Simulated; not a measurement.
# What HF and r²SCAN cost for C2H3B2F

C2H3B2F (SMILES FBB1C=C1) has 8 atoms, and is taken here as neutral and with spin multiplicity 1. A run at the r²SCAN-D4/def2-SVP level (85 basis functions) finished in 3.6 s, on 1 thread of an AMD EPYC 7R43 (Zen 3).

Neighbour distances include: B–F 1.33 Å, C–C 1.34 Å, B–C 1.50 Å, B–B 1.62 Å. Single points, run with an electronic-structure code. Each run used 1 thread of an AMD EPYC 7R43 (Zen 3).
- r²SCAN-D4 (def2-SVP, 85 functions; no search from other starts): 3.6 s; energy −227.23482 hartree, HOMO–LUMO gap 5.64 eV
- HF (STO-3G, 28 functions): 0.33 s; energy −223.30733 hartree

No ratio is drawn from the two times, since the runs differ in settings.

The r²SCAN-D4/def2-SVP run was launched with `dft run input.yaml --threads 1 --pin off --max-ram 2610MiB --events-out events.jsonl --progress --plain --runs-dir runs`.

Each time is the wall time of a single run on a host shared with other jobs, which makes it rough. The program was a development build of December 2026, and later builds may differ in speed. Unless noted, its times include a search for a lower state from other starts. Results belong to these settings; their convergence is not shown here.
